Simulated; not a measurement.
# Timings for C10H24Sn: PBE, PBE0 and more

C10H24Sn has 35 atoms, and is taken here as neutral and with spin multiplicity 3, which need not be its ground state. A run at the PBE0-D4/def2-SVP level (286 basis functions) needed 64 s, on 4 threads of an Arm Neoverse V1. Every run below took under five minutes.

Neighbour distances: Sn–C 2.18 to 2.21 Å, C–C 1.53 Å, C–H 1.10 to 1.11 Å. Single points, run with an electronic-structure code. Settings: def2-SVP (286 functions); unrestricted; no search from other starts; core potential. Hardware for each run: 4 threads of an Arm Neoverse V1.

| Method | Energy (hartree) | Wall time | Notes |
| --- | --- | --- | --- |
| PBE-D4 | −608.75842 | 18 s | started from an earlier run |
| r²SCAN-D4 | −609.13387 | 32 s | started from an earlier run |
| PBE0-D4 | −608.84449 | 64 s |  |

No ratio to PBE-D4 is drawn for r²SCAN-D4 or PBE0-D4, because of different settings or a start from an earlier run.

The PBE0-D4 run was launched with `dft run in.yaml --threads 4 --pin off --events-out ev --progress --plain --max-ram 6963MiB`.

Times are wall-clock times, each measured once on a host shared with other jobs, which makes it rough. The program was a development build of December 2026, and later builds may differ in speed. The results hold for the settings shown, and need not be converged.
